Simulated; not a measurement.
# How long does r²SCAN take for CsTe4?

The system is a crystal of composition CsTe4. A relaxation of cell and atoms at the r²SCAN level (20 atoms, 4×4×4 k mesh) needed 13 min, on 4 threads of an Arm Neoverse V1.

Starting cell: 20 atoms, space group P2_1/c, edges of 8.072, 7.371 and 14.318 Å, angles of 90°, 95° and 90°, 42.44 Å³ per atom. Relaxations of cell and atoms, computed with an electronic-structure code. Settings: a 4×4×4 k mesh; no spin polarisation.
- PBE (plane waves to 420 eV with PAW): 13 min on 4 threads of an Intel Xeon at 2.5 GHz (Skylake/Cascade Lake); relaxed volume 42.79 Å³/atom, gap 0.51 eV
- r²SCAN (plane waves to 500 eV with PAW): 13 min on 4 threads of an Arm Neoverse V1; relaxed volume 42.48 Å³/atom, gap 0.72 eV

No ratio is drawn from the two times, since the runs differ in hardware and settings.

The r²SCAN run was launched with `dft run input.yaml --threads 4 --pin off --max-ram 8192MiB --backend cpu --events-out ev --progress --plain --runs-dir out`.

Times are wall-clock times, each measured once on a host shared with other jobs, which makes it rough. The program was a development build of December 2026, and later builds may differ in speed. Gaps are read on the k mesh, which can miss the band edges. The results hold for the settings shown, and need not be converged.
